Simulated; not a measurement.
# Cu17Ga16Se31: results and run times by method

The system is a supercell of composition Cu17Ga16Se31 with a charge of −2 per cell. A run at the HSE06 level (64 atoms, 1×1×1 shifted k mesh) took 1.7 min, on one NVIDIA GB200 GPU and 8 threads of an Arm Neoverse V2.

Cell: 64 atoms, edges of 11.140, 11.140 and 11.071 Å, angles of 90°, 21.47 Å³ per atom. Single point with forces, populations and analysis of states, computed with an electronic-structure code. Settings: plane waves to 420 eV with PAW; a 1×1×1 shifted k mesh; spin-polarised; symmetry off. HSE06 took 1.7 min on one NVIDIA GB200 GPU and 8 threads of an Arm Neoverse V2. Result: largest force 0.501 eV/Å.

At one k point in this cell, the results of HSE06 may be off. The forces show that the atoms are well away from equilibrium.

Starting cell: 64 atoms, edges of 11.140, 11.140 and 11.071 Å, angles of 90°, 21.47 Å³ per atom. Its atoms' positions may differ from those above. Relaxation of the atoms, run with an electronic-structure code. Further output: populations. Settings: plane waves to 420 eV with PAW; a 1×1×1 shifted k mesh; spin-polarised; symmetry off. PBEsol took 13 s on one NVIDIA GB200 GPU and 8 threads of an Arm Neoverse V2. Result: gap 0.10 eV, net moment 0.99 μB.

The HSE06 run was launched with `dft run in.yaml --threads 8 --pin off --max-ram 118750MiB --runs-dir r --events-out ev --progress --plain --backend cuda --devices 0, --max-vram 170GiB`.

Times are wall-clock times, each measured once on a shared host, where other jobs can slow it. Other jobs may have used the GPU too. The program was a development build of December 2026, and later builds may differ in speed. With spin, its times can include a search for a lower state. Gaps lie between the cell's highest filled and lowest empty level on the k mesh. Results belong to these settings; their convergence is not shown here.
